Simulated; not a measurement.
# Timings for CH8N3V: LDA, CCSD(T) and more

CH8N3V (SMILES [CH3][V](=[NH])([NH2])[NH2]) has 13 atoms, and is taken here as neutral and with spin multiplicity 1. A run at the CCSD(T)/def2-TZVPP level (300 basis functions) needed 25 min, on 4 threads of an Arm Neoverse V2.

Neighbour distances: V–N 1.61 to 1.84 Å, V–C 2.03 Å, N–H 1.01 Å, C–H 1.09 to 1.10 Å. Single points, computed with an electronic-structure code. Each one ran with 4 threads of an Arm Neoverse V2.

| Method | Basis | Energy (hartree) | Correlation energy (hartree) | HOMO–LUMO gap (eV) | Dipole (D) | Wall time | Notes |
| --- | --- | --- | --- | --- | --- | --- | --- |
| LDA | def2-TZVPP (300 functions) | −1147.48202 | – | 3.68 | – | 1.8 s |  |
| BLYP-D4 | def2-TZVPP (300 functions) | −1151.33835 | – | 3.71 | – | 3.7 s |  |
| B97M-V | def2-TZVPP (300 functions) | −1151.06879 | – | 4.19 | – | 13 s |  |
| r²SCAN-D4 | def2-TZVPP (300 functions) | −1151.20179 | – | 4.11 | 1.64 | 7.5 s | also forces |
| HSE06-D4 | def2-TZVPP (300 functions) | −1150.84476 | – | 5.35 | – | 4.9 s |  |
| PBE0-D4 | def2-TZVPP (300 functions) | −1150.86432 | – | 6.14 | – | 4.7 s |  |
| r²SCAN0-D4 | def2-TZVPP (300 functions) | −1151.09860 | – | 6.39 | – | 7.5 s |  |
| B2PLYP | def2-TZVPP (300 functions) | −1151.01171 | – | – | – | 15 s | 9 frozen orbitals |
| MP2 | def2-QZVPP (561 functions) | −1150.36226 | −1.58828 | – | – | 43 s | 9 frozen orbitals |
| RPA@PBE | def2-TZVPP (300 functions) | −1150.85075 | −2.20607 | – | – | 8.5 s | 9 frozen orbitals |
| CCSD(T) | def2-TZVPP (300 functions) | −1150.27623 | −1.52932 | – | – | 25 min | 9 frozen orbitals |

On like hardware and at like settings, B2PLYP/def2-TZVPP took about 8.3 times as long as LDA/def2-TZVPP, RPA@PBE/def2-TZVPP about 4.7 times and CCSD(T)/def2-TZVPP about 840 times. No ratio to LDA/def2-TZVPP is drawn for r²SCAN-D4/def2-TZVPP or MP2/def2-QZVPP, since the runs differ in settings.

The CCSD(T)/def2-TZVPP run was launched with `dft run in.yaml --threads 4 --pin off --events-out ev --progress --plain --max-ram 11315MiB`.

Each time is the wall time of a single run on a shared host, where other jobs can slow it. The times of the program are those of a development build of December 2026. Unless noted, its times include a search for a lower state from other starts. The results hold for the settings shown, and need not be converged.
